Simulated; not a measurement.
# C2HClF2O: results and run times by method

C2HClF2O has 7 atoms, and is taken here with a charge of −1 and with spin multiplicity 2. A run at the ωB97M-V/aug-cc-pVTZ level (303 basis functions) needed 2.5 min, on 4 threads of an Intel Xeon at 2.5 GHz. Every run below took under five minutes.

Neighbour distances include: C–Cl 1.77 Å, C–F 1.32 to 1.34 Å, C–O 1.19 Å, C–C 1.54 Å. Single point with forces, computed with an electronic-structure code. Settings: aug-cc-pVTZ (303 functions); unrestricted. ωB97M-V took 2.5 min on 4 threads of an Intel Xeon at 2.5 GHz. Result: energy −811.94389 hartree.

Another geometry was used too. Neighbour distances: C–Cl 1.88 Å, C–F 1.06 Å, C–O 0.82 Å, C–H 1.22 Å. No bond of normal length joins CHO, CClF and F, which come within 1.71 Å. The geometry need not be a minimum. Single point, computed with an electronic-structure code. Settings: aug-pcseg-2 (303 functions); unrestricted; no search from other starts. wPBEh took 72 s on 4 threads of an Intel Xeon at 2.5 GHz. Result: energy −810.86704 hartree.

The ωB97M-V/aug-cc-pVTZ run was launched with `dft run in.yaml --threads 4 --pin off --events-out ev --progress --plain --max-ram 10444MiB`.

Times are wall-clock times, each measured once on a shared host, where other jobs can slow it. The times of the program are those of a development build of December 2026. Unless noted, its times include a search for a lower state from other starts. Results belong to these settings; their convergence is not shown here.
